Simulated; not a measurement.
# GeSiHOCl at 3 levels of theory: results, times and hardware

GeSiHOCl has 5 atoms, and is taken here as neutral and with spin multiplicity 1. A run at the CCSD(T)/def2-TZVP level (159 basis functions) finished in 44 s, on 2 threads of an Intel Xeon Platinum 8259CL (Cascade Lake). Every run below took under a minute.

Neighbour distances: Ge–Cl 2.19 Å, Ge–O 1.74 Å, Si–O 1.63 Å, Si–H 1.49 Å. Single points, computed with an electronic-structure code. Each run used 2 threads of an Intel Xeon Platinum 8259CL (Cascade Lake).
- r²SCAN-D4 (def2-SVP, 87 functions; no search from other starts): 1.4 s; energy −2901.91623 hartree, HOMO–LUMO gap 2.61 eV
- HF (STO-3G, 42 functions): 0.30 s; energy −2866.40360 hartree

No ratio is drawn from the two times, since the runs differ in settings.

Another geometry was used too. Neighbour distances: Ge–Cl 2.23 Å, Ge–O 1.79 Å, Si–O 1.67 Å, Si–H 1.55 Å. Single point, computed with an electronic-structure code. Settings: def2-TZVP (159 functions). CCSD(T) (20 frozen orbitals) took 44 s on 2 threads of an Intel Xeon Platinum 8259CL (Cascade Lake). Result: energy −2900.16630 hartree, correlation energy −0.80081 hartree.

The CCSD(T)/def2-TZVP run was launched with `dft run input.yaml --threads 2 --pin off --max-ram 4350MiB --events-out events.jsonl --progress --plain --runs-dir runs`.

Each time is the wall time of a single run on a shared host, where other jobs can slow it. The program was a development build of December 2026, and later builds may differ in speed. Unless noted, its times include a search for a lower state from other starts. The results hold for the settings shown, and need not be converged.
